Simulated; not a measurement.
Timings for InSiN2H7O: r²SCAN, CCSD(T) and more

InSiN2H7O has 12 atoms, and is taken here as neutral and with spin multiplicity 1. A run at the CCSD(T)/def2-SVP level (121 basis functions) needed 12 s, on 2 threads of an Intel Xeon 6975P-C (Granite Rapids). Every run below took under a minute.

Neighbour distances include: In–Si 2.93 Å, In–O 2.12 Å, In–N 2.37 Å, Si–O 1.61 Å. Single points, run with an electronic-structure code. Settings: core potential. Each run used 2 threads of an Intel Xeon 6975P-C (Granite Rapids).

Method   Basis                       Energy (hartree)  Correlation energy (hartree)  HOMO–LUMO gap (eV)  Dipole (D)  Wall time  Notes
PBE0     def2-SVPD (175 functions)   −668.13053        –                             6.99                3.48        5.1 s      also forces
MP2      def2-TZVPP (283 functions)  −667.29802        −1.08908                      –                   –           6.6 s      12 frozen orbitals
CCSD(T)  def2-SVP (121 functions)    −666.64629        −0.78956                      –                   –           12 s       12 frozen orbitals

No ratio to PBE0/def2-SVPD is drawn for MP2/def2-TZVPP or CCSD(T)/def2-SVP, since the runs differ in settings.

Another geometry was used too. Neighbour distances include: In–Si 2.86 Å, In–O 2.14 Å, In–N 2.27 Å, Si–O 1.58 Å. Single point, computed with an electronic-structure code. Settings: def2-SVP (121 functions); no search from other starts; core potential. r²SCAN-D4 took 1.5 s on 2 threads of an Intel Xeon 6975P-C (Granite Rapids). Result: energy −668.38216 hartree, HOMO–LUMO gap 5.73 eV.

The CCSD(T)/def2-SVP run was launched with:
    dft run input.yaml --threads 2 --pin off --max-ram 5220MiB --events-out events.jsonl --progress --plain --runs-dir runs

Times are wall-clock times, each measured once on a shared host, where other jobs can slow it. The program was a development build of December 2026, and later builds may differ in speed. Unless noted, its times include a search for a lower state from other starts. Results belong to these settings; their convergence is not shown here.
